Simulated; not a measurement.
# How long does RPA@PBE take for C7H14InNO?

C7H14InNO has 24 atoms, and is taken here as neutral and with spin multiplicity 1. A run at the RPA@PBE/def2-SVP level (222 basis functions) needed 8.5 s, on 4 threads of an Intel Xeon Platinum 8488C (Sapphire Rapids), building on an earlier run. Every run below took under a minute.

Neighbour distances include: In–O 2.20 Å, In–N 2.23 Å, In–C 2.17 to 2.18 Å, C–O 1.28 Å. Single points, run with an electronic-structure code. Settings: no search from other starts; core potential; started from an earlier run. Hardware for each run: 4 threads of an Intel Xeon Platinum 8488C (Sapphire Rapids).
- PBE-D4 (def2-SVP, 222 functions): 2.8 s; energy −594.52592 hartree, HOMO–LUMO gap 3.14 eV
- r²SCAN-D4 (def2-TZVP, 413 functions): 8.0 s; energy −595.32543 hartree, HOMO–LUMO gap 3.43 eV
- HSE06-D4 (def2-TZVP, 413 functions): 12 s; energy −594.98950 hartree, HOMO–LUMO gap 4.21 eV
- PBE0-D4 (def2-SVP, 222 functions): 4.1 s; energy −594.56670 hartree, HOMO–LUMO gap 5.04 eV
- MP2 (def2-SVP, 222 functions; 13 frozen orbitals): 4.4 s; energy −592.89290 hartree, correlation energy −1.41310 hartree
- RPA@PBE (def2-SVP, 222 functions; 13 frozen orbitals): 8.5 s; energy −593.68001 hartree, correlation energy −2.29941 hartree

No ratio to PBE-D4/def2-SVP is drawn for the higher levels, because of different settings or a start from an earlier run.

The RPA@PBE/def2-SVP run was launched with `dft run in.yaml --threads 4 --pin off --events-out ev --progress --plain --max-ram 6963MiB`.

Each time is the wall time of a single run on a shared host, where other jobs can slow it. The program was a development build of December 2026, and later builds may differ in speed. Results belong to these settings; their convergence is not shown here.
